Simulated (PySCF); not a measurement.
# How long does B3LYP take for C12H17NO2?

C12H17NO2 (SMILES CC(=NO)c1cc(C(C)(C)C)ccc1O) has 32 atoms, and is taken here as neutral and with spin multiplicity 1. An NMR calculation at the B3LYP/pcSseg-1 level (340 basis functions) needed 5.4 min in PySCF, on 1 thread of an AMD EPYC 9R14 (Zen 4). Every run below took under ten minutes.

Neighbour distances include: N–O 1.40 Å, C–O 1.34 Å, C–N 1.28 Å, C–C 1.38 to 1.54 Å. NMR calculations, computed with PySCF 2.14.0 (with in-house routines). Settings: pcSseg-1 (340 functions); density fitting. Each one ran with 1 thread of an AMD EPYC 9R14 (Zen 4).

| Method | Mean C shielding (ppm) | Mean H shielding (ppm) | HOMO–LUMO gap (eV) | Wall time |
| --- | --- | --- | --- | --- |
| PBE | 90.0 | 28.15 | 3.17 | 7.1 min |
| B3LYP | 86.9 | 28.33 | 4.61 | 5.4 min |
| PBE0 | 92.9 | 28.19 | 4.99 | 3.1 min |

No ratio to PBE is drawn for B3LYP or PBE0, because of possibly different loads on the hosts. A busy host probably lengthened the runs of PBE, B3LYP and PBE0.

Each time is the wall time of a single run on a shared host, where other jobs can slow it. Results belong to these settings; their convergence is not shown here.
